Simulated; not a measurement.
# How long does PBE0 take for C4K?

C4K has 5 atoms, and is taken here with a charge of +1 and with spin multiplicity 1. A run at the PBE0-D4/def2-TZVP level (157 basis functions) finished in 5.5 s, on 2 threads of an Arm Neoverse V2, building on an earlier run.

Neighbour distances: K–C 2.90 Å, C–C 1.30 to 1.33 Å. Single points, computed with an electronic-structure code. Settings: def2-TZVP (157 functions); no search from other starts; started from an earlier run. Each one ran with 2 threads of an Arm Neoverse V2.
- PBE-D4: 3.9 s; energy −751.47608 hartree
- PBE0-D4: 5.5 s; energy −751.51689 hartree, HOMO–LUMO gap 1.69 eV

No cost ratio is given, because of a start from an earlier run.

The PBE0-D4 run was launched with `dft run in.yaml --threads 2 --pin off --events-out ev --progress --plain --max-ram 4352MiB`.

Each time is the wall time of a single run on a host shared with other jobs, which makes it rough. The times of the program are those of a development build of December 2026. Results belong to these settings; their convergence is not shown here.
